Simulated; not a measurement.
# C5H4O3S: results and run times by method

C5H4O3S (SMILES O=COc1ccoc1S) has 13 atoms, and is taken here as neutral and with spin multiplicity 1. A run at the r²SCAN-D4/def2-SVP level (150 basis functions) finished in 2.6 s, on 4 threads of an Arm Neoverse V1.

Neighbour distances include: C–S 1.75 Å, C–O 1.19 to 1.38 Å, C–C 1.36 to 1.42 Å, S–H 1.33 Å. Single points, run with an electronic-structure code. Hardware for each run: 4 threads of an Arm Neoverse V1.
- r²SCAN-D4 (def2-SVP, 150 functions; no search from other starts): 2.6 s; energy −816.08546 hartree
- HF (STO-3G, 53 functions): 0.26 s; energy −804.00362 hartree

No cost ratio is given, since the runs differ in settings.

The r²SCAN-D4/def2-SVP run was launched with `dft run input.yaml --threads 4 --pin off --max-ram 7830MiB --events-out events.jsonl --progress --plain --runs-dir runs`.

Each time is the wall time of a single run on a host shared with other jobs, which makes it rough. The program was a development build of December 2026, and later builds may differ in speed. Unless noted, its times include a search for a lower state from other starts. Results belong to these settings; their convergence is not shown here.
